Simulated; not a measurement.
# What HF and r²SCAN cost for CHSSi2

CHSSi2 (SMILES [SiH]#C[Si]#[S+]) has 5 atoms, and is taken here with a charge of +1 and with spin multiplicity 1. A run at the r²SCAN-D4/def2-SVP level (73 basis functions) needed 1.9 s, on 1 thread of an Intel Xeon 6975P-C (Granite Rapids). Every run below took under ten seconds.

Neighbour distances: Si–S 1.96 Å, Si–C 1.72 to 1.78 Å, Si–H 1.44 Å. Single points, run with an electronic-structure code. Hardware for each run: 1 thread of an Intel Xeon 6975P-C (Granite Rapids).

| Method | Basis | Energy (hartree) | Wall time | Notes |
| --- | --- | --- | --- | --- |
| r²SCAN-D4 | def2-SVP (73 functions) | −1015.03693 | 1.9 s | no search from other starts |
| HF | STO-3G (33 functions) | −1001.95395 | 0.23 s |  |

No ratio is drawn from the two times, since the runs differ in settings.

The r²SCAN-D4/def2-SVP run was launched with `dft run input.yaml --threads 1 --pin off --max-ram 2610MiB --events-out events.jsonl --progress --plain --runs-dir runs`.

Each time is the wall time of a single run on a host shared with other jobs, which makes it rough. The times of the program are those of a development build of December 2026. Unless noted, its times include a search for a lower state from other starts. Results belong to these settings; their convergence is not shown here.
